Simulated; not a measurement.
# What BLYP and CCSD(T) cost for CH5BS2

CH5BS2 (SMILES BSCS) has 9 atoms, and is taken here as neutral and with spin multiplicity 1. A run at the CCSD(T)/def2-TZVPP level (216 basis functions) finished in 67 s, on 2 threads of an Arm Neoverse V2.

Neighbour distances include: C–S 1.80 to 1.82 Å, B–S 1.75 Å, S–H 1.34 Å, C–H 1.09 Å. Single points, computed with an electronic-structure code. Hardware for each run: 2 threads of an Arm Neoverse V2.

| Method | Basis | Energy (hartree) | Correlation energy (hartree) | HOMO–LUMO gap (eV) | Dipole (D) | Wall time | Notes |
| --- | --- | --- | --- | --- | --- | --- | --- |
| BLYP-D4 | def2-TZVPP (216 functions) | −862.37242 | – | 3.78 | – | 2.3 s |  |
| revPBE-D4 | def2-TZVPP (216 functions) | −862.26055 | – | 3.83 | – | 2.2 s |  |
| B97M-V | def2-TZVPP (216 functions) | −862.21013 | – | 4.35 | – | 10 s |  |
| r²SCAN-D4 | def2-TZVPP (216 functions) | −862.30420 | – | 4.30 | 1.12 | 4.9 s | also forces |
| HSE06-D4 | def2-TZVPP (216 functions) | −862.02284 | – | 5.10 | – | 3.4 s |  |
| PBE0-D4 | def2-TZVPP (216 functions) | −862.04255 | – | 5.88 | – | 3.2 s |  |
| ωB97X-V | def2-TZVPP (216 functions) | −862.26358 | – | 10.34 | – | 8.5 s |  |
| B2PLYP | def2-TZVPP (216 functions) | −862.07974 | – | – | – | 6.0 s | 12 frozen orbitals |
| MP2 | def2-QZVPP (404 functions) | −861.28472 | −0.68163 | – | – | 18 s | 12 frozen orbitals |
| RPA@PBE | def2-TZVPP (216 functions) | −861.62706 | −1.09870 | – | – | 5.0 s | 12 frozen orbitals |
| CCSD(T) | def2-TZVPP (216 functions) | −861.29566 | −0.71821 | – | – | 67 s | 12 frozen orbitals |

At the same numerical settings on the same kind of machine, B2PLYP/def2-TZVPP took about 2.7 times as long as BLYP-D4/def2-TZVPP, RPA@PBE/def2-TZVPP about 2.2 times and CCSD(T)/def2-TZVPP about 30 times. No ratio to BLYP-D4/def2-TZVPP is drawn for r²SCAN-D4/def2-TZVPP or MP2/def2-QZVPP, since the runs differ in settings.

The CCSD(T)/def2-TZVPP run was launched with `dft run in.yaml --threads 2 --pin off --events-out ev --progress --plain --max-ram 4352MiB`.

Each time is the wall time of a single run on a host shared with other jobs, which makes it rough. The program was a development build of December 2026, and later builds may differ in speed. Unless noted, its times include a search for a lower state from other starts. The results hold for the settings shown, and need not be converged.
